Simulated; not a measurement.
# Timings for C4H12P2: r²SCAN, CCSD(T) and more

C4H12P2 (SMILES CPCP(C)C) has 18 atoms, and is taken here as neutral and with spin multiplicity 1. A run at the CCSD(T)/def2-SVP level (152 basis functions) finished in 29 s, on 4 threads of an Arm Neoverse V1. Every run below took under a minute.

Neighbour distances: C–P 1.86 to 1.88 Å, P–H 1.44 Å, C–H 1.11 Å. Single points, computed with an electronic-structure code. Hardware for each run: 4 threads of an Arm Neoverse V1.
- MP2 (def2-TZVPP, 376 functions; 14 frozen orbitals): 11 s; energy −841.04158 hartree, correlation energy −1.02675 hartree
- CCSD(T) (def2-SVP, 152 functions; 14 frozen orbitals): 29 s; energy −840.54738 hartree, correlation energy −0.94618 hartree

No cost ratio is given, since the runs differ in settings.

Another geometry was used too. Neighbour distances: C–P 1.85 to 1.86 Å, P–H 1.40 Å, C–H 1.09 to 1.10 Å. Single point, computed with an electronic-structure code. Settings: def2-SVP (152 functions); no search from other starts. r²SCAN-D4 took 2.1 s on 4 threads of an Arm Neoverse V1. Result: energy −841.87168 hartree.

The CCSD(T)/def2-SVP run was launched with `dft run input.yaml --threads 4 --pin off --max-ram 7830MiB --events-out events.jsonl --progress --plain --runs-dir runs`.

Times are wall-clock times, each measured once on a host shared with other jobs, which makes it rough. The program was a development build of December 2026, and later builds may differ in speed. Unless noted, its times include a search for a lower state from other starts. The results hold for the settings shown, and need not be converged.
